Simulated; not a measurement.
# CH3BF2 at 2 levels of theory: results, times and hardware

CH3BF2 (SMILES BC(F)F) has 7 atoms, and is taken here as neutral and with spin multiplicity 3, which need not be its ground state. A run at the PBE-QIDH/def2-TZVP level (142 basis functions) took 18 s, on 2 threads of an Arm Neoverse V1. Every run below took under a minute.

Neighbour distances: C–F 1.36 Å, B–C 1.58 Å, C–H 1.11 Å, B–H 1.19 Å. Single points, computed with an electronic-structure code. Settings: def2-TZVP (142 functions); unrestricted. Each run used 2 threads of an Arm Neoverse V1.

| Method | Energy (hartree) | Wall time | Notes |
| --- | --- | --- | --- |
| ωB97M-V | −264.44153 | 28 s | scalar-relativistic |
| PBE-QIDH | −264.02344 | 18 s | 4 frozen orbitals; also forces |

No cost ratio is given, since the runs differ in settings.

The PBE-QIDH run was launched with `dft run in.yaml --threads 2 --pin off --events-out ev --progress --plain --max-ram 4352MiB`.

Times are wall-clock times, each measured once on a host shared with other jobs, which makes it rough. The times of the program are those of a development build of December 2026. Unless noted, its times include a search for a lower state from other starts. The results hold for the settings shown, and need not be converged.
